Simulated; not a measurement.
The cost of calculations on C4H5NSe

C4H5NSe (SMILES Nc1ccc[se]1) has 11 atoms, and is taken here as neutral and with spin multiplicity 1. A run at the CCSD(T)/def2-SVP level (127 basis functions) took 26 s, on 2 threads of an Intel Xeon at 2.7 GHz.

Neighbour distances include: C–Se 1.88 to 1.90 Å, C–N 1.39 Å, C–C 1.36 to 1.43 Å, N–H 1.02 Å. Single points, computed with an electronic-structure code. Each one ran with 2 threads of an Intel Xeon at 2.7 GHz.

Method   Basis                       Energy (hartree)  Correlation energy (hartree)  Wall time  Notes
MP2      def2-TZVPP (273 functions)  −2609.84205       −1.12273                      17 s       14 frozen orbitals
CCSD(T)  def2-SVP (127 functions)    −2609.18325       −0.99771                      26 s       14 frozen orbitals

No ratio is drawn from the two times, since the runs differ in settings.

Another geometry was used too. Neighbour distances include: C–Se 1.87 to 1.88 Å, C–N 1.38 Å, C–C 1.35 to 1.42 Å, N–H 1.01 Å. Single point, computed with an electronic-structure code. Settings: def2-SVP (127 functions); no search from other starts. r²SCAN-D4 took 3.6 s on 2 threads of an Intel Xeon at 2.7 GHz. Result: energy −2611.14410 hartree.

The CCSD(T)/def2-SVP run was launched with:
    dft run input.yaml --threads 2 --pin off --max-ram 4350MiB --events-out events.jsonl --progress --plain --runs-dir runs

Each time is the wall time of a single run on a host shared with other jobs, which makes it rough. The program was a development build of December 2026, and later builds may differ in speed. Unless noted, its times include a search for a lower state from other starts. Results belong to these settings; their convergence is not shown here.
